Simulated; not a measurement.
# How long does CCSD(T) take for C3H4S?

C3H4S (SMILES CC#CS) has 8 atoms, and is taken here as neutral and with spin multiplicity 1. A run at the CCSD(T)/cc-pVDZ level (80 basis functions) took 9.9 s, on 1 thread of an Intel Xeon Platinum 8488C (Sapphire Rapids). Every run below took under a minute.

Neighbour distances: C–S 1.68 Å, C–C 1.21 to 1.45 Å, S–H 1.35 Å, C–H 1.09 Å. Single points, run with an electronic-structure code. Settings: cc-pVDZ (80 functions). Each one ran with 1 thread of an Intel Xeon Platinum 8488C (Sapphire Rapids).

| Method | Energy (hartree) | Correlation energy (hartree) | HOMO–LUMO gap (eV) | Wall time | Notes |
| --- | --- | --- | --- | --- | --- |
| PBE | −514.52083 | – | 4.55 | 4.8 s |  |
| revPBE | −514.74901 | – | 4.56 | 3.3 s |  |
| r²SCAN | −514.75060 | – | 5.05 | 5.7 s |  |
| HF | −513.40443 | – | 12.96 | 1.6 s |  |
| B3LYP | −514.86906 | – | 6.21 | 4.2 s |  |
| HSE06 | −514.55434 | – | 5.91 | 5.4 s |  |
| ωB97M-V | −514.77087 | – | 10.86 | 32 s |  |
| PBE-QIDH | −514.41987 | – | – | 7.2 s | 8 frozen orbitals |
| MP2 | −513.93055 | −0.52612 | – | 2.1 s | 8 frozen orbitals |
| RPA@PBE | −514.22180 | −0.84753 | – | 8.4 s | 8 frozen orbitals |
| CCSD(T) | −513.99015 | −0.58572 | – | 9.9 s | 8 frozen orbitals |

On like hardware and at like settings, PBE-QIDH took about 1.5 times as long as PBE, MP2 about 0.44 times and RPA@PBE about 1.7 times. A ratio under one can come from fewer iterations or a quieter host. No ratio to PBE is drawn for CCSD(T), since the runs differ in settings. MP2 gives 90 % of the correlation energy of CCSD(T).

The CCSD(T) run was launched with `dft run input.yaml --threads 1 --pin off --max-ram 2610MiB --events-out events.jsonl --progress --plain --runs-dir runs`.

Each time is the wall time of a single run on a host shared with other jobs, which makes it rough. The times of the program are those of a development build of December 2026. Unless noted, its times include a search for a lower state from other starts. Results belong to these settings; their convergence is not shown here.
